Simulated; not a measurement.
# The cost of calculations on Na2S2

Na2S2 has 4 atoms, and is taken here with a charge of −1 and with spin multiplicity 2. A run at the CCSD(T)/def2-TZVPD level (162 basis functions) finished in 4.4 min, on 2 threads of an Arm Neoverse V2, building on an earlier run. Every run below took under five minutes.

Neighbour distances: Na–S 2.61 Å, Na–Na 2.98 Å. Single points, run with an electronic-structure code. Settings: unrestricted; no search from other starts. Each one ran with 2 threads of an Arm Neoverse V2.

| Method | Basis | Energy (hartree) | Correlation energy (hartree) | Wall time | Notes |
| --- | --- | --- | --- | --- | --- |
| LDA | def2-TZVPD (162 functions) | −1116.69213 | – | 6.5 s | started from an earlier run |
| PBE-D4 | def2-TZVPD (162 functions) | −1120.55104 | – | 11 s | started from an earlier run |
| B97M-V | def2-TZVPD (162 functions) | −1120.83475 | – | 55 s | started from an earlier run |
| r²SCAN-D4 | def2-TZVPD (162 functions) | −1121.00530 | – | 26 s | started from an earlier run; also forces |
| HF | def2-TZVPD (162 functions) | −1118.89602 | – | 11 s | started from an earlier run |
| HSE06-D4 | def2-TZVPD (162 functions) | −1120.60753 | – | 19 s | started from an earlier run |
| PBE0-D4 | def2-TZVPD (162 functions) | −1120.63126 | – | 15 s | started from an earlier run |
| ωB97M-V | def2-TZVPD (162 functions) | −1121.03125 | – | 82 s | started from an earlier run |
| B2PLYP | pcseg-2 (106 functions) | −1120.63335 | – | 18 s | 12 frozen orbitals; also forces |
| RPA@PBE | def2-TZVPD (162 functions) | −1119.98046 | −1.14395 | 9.5 s | 12 frozen orbitals; started from an earlier run |
| CCSD(T) | def2-TZVPD (162 functions) | −1119.65023 | −0.75418 | 4.4 min | 12 frozen orbitals; started from an earlier run |

No ratio to PBE-D4/def2-TZVPD is drawn for the higher levels, because of different settings or a start from an earlier run.

The CCSD(T)/def2-TZVPD run was launched with `dft run in.yaml --threads 2 --pin off --events-out ev --progress --plain --max-ram 4352MiB`.

Each time is the wall time of a single run on a shared host, where other jobs can slow it. The times of the program are those of a development build of December 2026. The results hold for the settings shown, and need not be converged.
